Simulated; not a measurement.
# What PBE and CCSD(T) cost for C2H5LiSi

C2H5LiSi has 9 atoms, and is taken here as neutral and with spin multiplicity 1. A run at the CCSD(T)/def2-TZVPP level (193 basis functions) finished in 46 s, on 2 threads of an Arm Neoverse V1. Every run below took under a minute.

Neighbour distances include: Si–C 1.70 Å, Li–Si 2.45 Å, C–C 1.49 Å, Li–C 1.94 Å. Single points, computed with an electronic-structure code. Settings: def2-TZVPP (193 functions). Each one ran with 2 threads of an Arm Neoverse V1.

| Method | Energy (hartree) | Correlation energy (hartree) | HOMO–LUMO gap (eV) | Wall time | Notes |
| --- | --- | --- | --- | --- | --- |
| PBE-D4 | −375.91506 | – | – | 2.3 s |  |
| r²SCAN-D4 | −376.11241 | – | – | 5.0 s |  |
| B3LYP-D4 | −376.23755 | – | – | 2.7 s |  |
| PBE0-D4 | −375.95469 | – | 4.43 | 3.0 s |  |
| ωB97M-V | −376.11426 | – | – | 11 s |  |
| CCSD(T) | −375.55085 | −0.57657 | – | 46 s | 7 frozen orbitals |

At the same numerical settings on the same kind of machine, r²SCAN-D4 took about 2.1 times as long as PBE-D4, ωB97M-V about 4.5 times and CCSD(T) about 20 times.

The CCSD(T) run was launched with `dft run in.yaml --threads 2 --pin off --events-out ev --progress --plain --max-ram 4352MiB`.

Each time is the wall time of a single run on a shared host, where other jobs can slow it. The program was a development build of December 2026, and later builds may differ in speed. Unless noted, its times include a search for a lower state from other starts. Results belong to these settings; their convergence is not shown here.
